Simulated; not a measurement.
# C5H11Cl: results and run times by method

C5H11Cl (SMILES CC(C)CCCl) has 17 atoms, and is taken here as neutral and with spin multiplicity 3, which need not be its ground state. A run at the B2GP-PLYP/ANO-RCC-VTZP level (338 basis functions) finished in 28 s, on one NVIDIA H100 GPU and 2 threads of an AMD EPYC 7R13 (Zen 3). Every run below took under five minutes.

Neighbour distances: C–Cl 1.79 Å, C–C 1.51 to 1.53 Å, C–H 1.09 to 1.10 Å. Single points, run with an electronic-structure code. Settings: unrestricted. Hardware for each run: 1 thread of an Intel Xeon Platinum 8259CL (Cascade Lake).

| Method | Basis | Energy (hartree) | Wall time |
| --- | --- | --- | --- |
| HF | 3-21G (80 functions) | −651.70182 | 11 s |
| B3LYP | 6-31G* (116 functions) | −657.10861 | 65 s |

No cost ratio is given, since the runs differ in settings.

Another geometry was used too. Neighbour distances: C–Cl 1.64 Å, C–C 1.43 to 1.67 Å, C–H 0.92 to 1.13 Å. No bond of normal length joins C5H10Cl and H, which come within 1.37 Å. The geometry need not be a minimum. Single point with forces, run with an electronic-structure code. Settings: ANO-RCC-VTZP (338 functions); unrestricted. B2GP-PLYP (10 frozen orbitals) took 28 s on one NVIDIA H100 GPU and 2 threads of an AMD EPYC 7R13 (Zen 3). Result: energy −658.16730 hartree.

The B2GP-PLYP/ANO-RCC-VTZP run was launched with `dft run in.yaml --threads 2 --pin off --events-out ev --progress --plain --max-ram 32768MiB --backend cuda --devices 0, --max-vram 18GiB`.

Times are wall-clock times, each measured once on a shared host, where other jobs can slow it. Other jobs may have used the GPU too. The times of the program are those of a development build of December 2026. Unless noted, its times include a search for a lower state from other starts. Results belong to these settings; their convergence is not shown here.
